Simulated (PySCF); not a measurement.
# Timings for C5H8BFO2: CAM-B3LYP and PBE0

C5H8BFO2 has 17 atoms, and is taken here as neutral and with spin multiplicity 1. An NMR calculation at the PBE0/pcSseg-1 level (193 basis functions) finished in 25 s in PySCF, on 1 thread of an Arm Neoverse V1.

Neighbour distances include: C–F 1.35 Å, B–O 1.36 Å, C–C 1.53 to 1.84 Å, B–C 1.57 Å. NMR calculations, computed with PySCF 2.14.0 (with in-house routines). Settings: pcSseg-1 (193 functions); density fitting. Each one ran with 1 thread of an Arm Neoverse V1.
- CAM-B3LYP: 35 s; mean C shielding 131.5 ppm, mean H shielding 29.27 ppm, HOMO–LUMO gap 11.30 eV
- PBE0 (continuum solvent, water): 25 s; mean C shielding 134.2 ppm, mean H shielding 28.73 ppm, HOMO–LUMO gap 9.93 eV

No ratio is drawn from the two times, since the runs differ in settings.

Times are wall-clock times, each measured once on a host shared with other jobs, which makes it rough. Results belong to these settings; their convergence is not shown here.
